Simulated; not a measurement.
# The cost of calculations on CH4BFSi

CH4BFSi has 8 atoms, and is taken here as neutral and with spin multiplicity 1. A run at the CCSD(T)/def2-TZVPP level (191 basis functions) finished in 49 s, on 2 threads of an Arm Neoverse V1. Every run below took under a minute.

Neighbour distances include: Si–C 1.95 Å, B–Si 2.01 Å, B–F 1.33 Å, B–C 1.54 Å. Single points, computed with an electronic-structure code. Settings: def2-TZVPP (191 functions). Each one ran with 2 threads of an Arm Neoverse V1.
- PBE-D4: 2.1 s; energy −454.43455 hartree
- r²SCAN-D4: 4.6 s; energy −454.65928 hartree
- B3LYP-D4: 3.2 s; energy −454.80160 hartree
- PBE0-D4: 2.9 s; energy −454.47121 hartree, HOMO–LUMO gap 5.40 eV
- ωB97M-V: 9.5 s; energy −454.68833 hartree
- CCSD(T) (8 frozen orbitals): 49 s; energy −454.01015 hartree, correlation energy −0.70491 hartree

At the same numerical settings on the same kind of machine, r²SCAN-D4 took about 2.1 times as long as PBE-D4, ωB97M-V about 4.4 times and CCSD(T) about 23 times.

The CCSD(T) run was launched with `dft run in.yaml --threads 2 --pin off --events-out ev --progress --plain --max-ram 4352MiB`.

Times are wall-clock times, each measured once on a host shared with other jobs, which makes it rough. The program was a development build of December 2026, and later builds may differ in speed. Unless noted, its times include a search for a lower state from other starts. The results hold for the settings shown, and need not be converged.
